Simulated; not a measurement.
# CH5MgO at 6 levels of theory: results, times and hardware

CH5MgO (SMILES C[OH+][MgH]) has 8 atoms, and is taken here with a charge of +1 and with spin multiplicity 1. A run at the CCSD(T)/def2-TZVPP level (164 basis functions) finished in 20 s, on 2 threads of an Intel Xeon Platinum 8488C (Sapphire Rapids).

Neighbour distances include: Mg–O 1.97 Å, C–O 1.46 Å, Mg–H 1.66 Å, O–H 0.96 Å. Single points, run with an electronic-structure code. Settings: def2-TZVPP (164 functions). Hardware for each run: 2 threads of an Intel Xeon Platinum 8488C (Sapphire Rapids).
- PBE-D4: 1.2 s; energy −315.95044 hartree
- r²SCAN-D4: 1.7 s; energy −316.12398 hartree
- B3LYP-D4: 1.4 s; energy −316.25037 hartree
- PBE0-D4: 1.4 s; energy −315.97900 hartree, HOMO–LUMO gap 6.44 eV
- ωB97M-V: 3.8 s; energy −316.15011 hartree
- CCSD(T) (3 frozen orbitals): 20 s; energy −315.74323 hartree, correlation energy −0.66320 hartree

With matching settings and hardware, r²SCAN-D4 took about 1.4 times as long as PBE-D4, ωB97M-V about 3.0 times and CCSD(T) about 16 times.

The CCSD(T) run was launched with `dft run in.yaml --threads 2 --pin off --events-out ev --progress --plain --max-ram 4352MiB`.

Times are wall-clock times, each measured once on a shared host, where other jobs can slow it. The program was a development build of December 2026, and later builds may differ in speed. Unless noted, its times include a search for a lower state from other starts. Results belong to these settings; their convergence is not shown here.
